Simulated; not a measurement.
# Timings for CH3BOSi: PBE, CCSD(T) and more

CH3BOSi has 7 atoms, and is taken here as neutral and with spin multiplicity 1. A run at the CCSD(T)/def2-TZVPP level (177 basis functions) needed 28 s, on 2 threads of an Arm Neoverse V1. Every run below took under a minute.

Neighbour distances include: Si–C 1.78 Å, B–Si 1.92 Å, C–O 1.36 Å, B–C 1.55 Å. Single points, computed with an electronic-structure code. Settings: def2-TZVPP (177 functions). Each one ran with 2 threads of an Arm Neoverse V1.

| Method | Energy (hartree) | Correlation energy (hartree) | HOMO–LUMO gap (eV) | Wall time | Notes |
| --- | --- | --- | --- | --- | --- |
| PBE-D4 | −429.11538 | – | – | 1.8 s |  |
| r²SCAN-D4 | −429.31923 | – | – | 3.7 s |  |
| B3LYP-D4 | −429.45046 | – | – | 2.4 s |  |
| PBE0-D4 | −429.14112 | – | 5.93 | 2.3 s |  |
| ωB97M-V | −429.34944 | – | – | 7.5 s |  |
| CCSD(T) | −428.68408 | −0.67617 | – | 28 s | 8 frozen orbitals |

At the same numerical settings on the same kind of machine, r²SCAN-D4 took about 2.0 times as long as PBE-D4, ωB97M-V about 4.2 times and CCSD(T) about 16 times.

The CCSD(T) run was launched with `dft run in.yaml --threads 2 --pin off --events-out ev --progress --plain --max-ram 4352MiB`.

Times are wall-clock times, each measured once on a shared host, where other jobs can slow it. The program was a development build of December 2026, and later builds may differ in speed. Unless noted, its times include a search for a lower state from other starts. Results belong to these settings; their convergence is not shown here.
